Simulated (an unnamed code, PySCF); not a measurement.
# C4H7Cl at 13 levels of theory: results, times and hardware

C4H7Cl (SMILES C=CCCCl) has 12 atoms, and is taken here as neutral and with spin multiplicity 1. A run at the CCSD(T)/def2-TZVPP level (264 basis functions) took 3.0 min in the unnamed code, on 4 threads of an Arm Neoverse V1.

Neighbour distances: C–Cl 1.79 Å, C–C 1.33 to 1.52 Å, C–H 1.08 to 1.10 Å. Single points, computed with the unnamed code. Hardware for each run: 4 threads of an Arm Neoverse V1.

| Method | Basis | Energy (hartree) | Correlation energy (hartree) | HOMO–LUMO gap (eV) | Dipole (D) | Wall time | Notes |
| --- | --- | --- | --- | --- | --- | --- | --- |
| BLYP-D4 | def2-TZVPP (264 functions) | −616.81975 | – | 5.55 | – | 2.1 s |  |
| revPBE-D4 | def2-TZVPP (264 functions) | −616.78619 | – | 5.61 | – | 2.0 s |  |
| B97M-V | def2-TZVPP (264 functions) | −616.77456 | – | 6.09 | – | 9.0 s |  |
| r²SCAN-D4 | def2-TZVPP (264 functions) | −616.76027 | – | 6.04 | 1.89 | 5.0 s | also forces |
| HSE06-D4 | def2-TZVPP (264 functions) | −616.53185 | – | 6.97 | – | 3.3 s |  |
| LC-ωPBE | def2-TZVPP (264 functions) | −616.65956 | – | 12.86 | – | 2.6 s |  |
| PBE0-D4 | def2-TZVPP (264 functions) | −616.54989 | – | 7.76 | – | 3.0 s |  |
| PBE-QIDH | def2-TZVPP (264 functions) | −616.43628 | – | – | – | 6.0 s | 9 frozen orbitals |
| MP2 | def2-QZVPP (508 functions) | −616.04126 | −0.92298 | – | – | 26 s | 9 frozen orbitals |
| RPA@PBE | def2-TZVPP (264 functions) | −616.48321 | −1.43361 | – | – | 5.5 s | 9 frozen orbitals |
| CCSD(T) | def2-TZVPP (264 functions) | −616.05246 | −0.95408 | – | – | 3.0 min | 9 frozen orbitals |

At the same numerical settings on the same kind of machine, PBE-QIDH/def2-TZVPP took about 2.8 times as long as BLYP-D4/def2-TZVPP, RPA@PBE/def2-TZVPP about 2.6 times and CCSD(T)/def2-TZVPP about 86 times. No ratio to BLYP-D4/def2-TZVPP is drawn for r²SCAN-D4/def2-TZVPP or MP2/def2-QZVPP, since the runs differ in settings.

Another geometry was used too. Neighbour distances: C–Cl 1.79 Å, C–C 1.32 to 1.52 Å, C–H 1.08 to 1.09 Å. NMR calculations, run with PySCF 2.14.0 (with in-house routines). Settings: pcSseg-1 (127 functions); density fitting. Each one ran with 1 thread of an Arm Neoverse V1.

| Method | Mean C shielding (ppm) | Mean H shielding (ppm) | HOMO–LUMO gap (eV) | Notes |
| --- | --- | --- | --- | --- |
| OPBE | 100.6 | 27.53 | 5.58 |  |
| PBE0 | 96.2 | 27.61 | 7.71 | also field gradients |

The CCSD(T)/def2-TZVPP run was launched with `dft run in.yaml --threads 4 --pin off --events-out ev --progress --plain --max-ram 10444MiB`.

Each time is the wall time of a single run on a host shared with other jobs, which makes it rough. The unnamed code was a development build of December 2026, and later builds may differ in speed. Unless noted, its times include a search for a lower state from other starts. Results belong to these settings; their convergence is not shown here.
